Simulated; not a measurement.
# Timings for C3H3Si: HF and r²SCAN

C3H3Si (SMILES C#C[Si]=C) has 7 atoms, and is taken here as neutral and with spin multiplicity 2. A run at the r²SCAN-D4/def2-SVP level (75 basis functions) finished in 4.2 s, on 2 threads of an Intel Xeon at 2.5 GHz (Skylake/Cascade Lake). Every run below took under ten seconds.

Neighbour distances: Si–C 1.78 to 1.84 Å, C–C 1.21 Å, C–H 1.05 to 1.08 Å. Single points, run with an electronic-structure code. Settings: unrestricted. Hardware for each run: 2 threads of an Intel Xeon at 2.5 GHz (Skylake/Cascade Lake).

| Method | Basis | Energy (hartree) | Wall time | Notes |
| --- | --- | --- | --- | --- |
| r²SCAN-D4 | def2-SVP (75 functions) | −405.16853 | 4.2 s | no search from other starts |
| HF | STO-3G (27 functions) | −399.37269 | 1.2 s |  |

No cost ratio is given, since the runs differ in settings. ⟨S²⟩ of the unrestricted determinant reaches 1.23, against 0.75 for a pure spin state.

The r²SCAN-D4/def2-SVP run was launched with `dft run input.yaml --threads 2 --pin off --max-ram 4350MiB --events-out events.jsonl --progress --plain --runs-dir runs`.

Each time is the wall time of a single run on a shared host, where other jobs can slow it. The program was a development build of December 2026, and later builds may differ in speed. Unless noted, its times include a search for a lower state from other starts. Results belong to these settings; their convergence is not shown here.
